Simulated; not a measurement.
# The cost of calculations on C5H4ClFO

C5H4ClFO (SMILES FC1=COC=C(Cl)C1) has 12 atoms, and is taken here as neutral and with spin multiplicity 1. A run at the r²SCAN-D4/def2-SVP level (136 basis functions) finished in 2.0 s, on 4 threads of an Arm Neoverse V1. Every run below took under ten seconds.

Neighbour distances include: C–Cl 1.73 Å, C–F 1.35 Å, C–O 1.36 Å, C–C 1.33 to 1.50 Å. Single points, computed with an electronic-structure code. Hardware for each run: 4 threads of an Arm Neoverse V1.
- r²SCAN-D4 (def2-SVP, 136 functions; no search from other starts): 2.0 s; energy −827.51241 hartree
- HF (STO-3G, 48 functions): 0.20 s; energy −815.76193 hartree

No ratio is drawn from the two times, since the runs differ in settings.

The r²SCAN-D4/def2-SVP run was launched with `dft run input.yaml --threads 4 --pin off --max-ram 7830MiB --events-out events.jsonl --progress --plain --runs-dir runs`.

Each time is the wall time of a single run on a host shared with other jobs, which makes it rough. The program was a development build of December 2026, and later builds may differ in speed. Unless noted, its times include a search for a lower state from other starts. The results hold for the settings shown, and need not be converged.
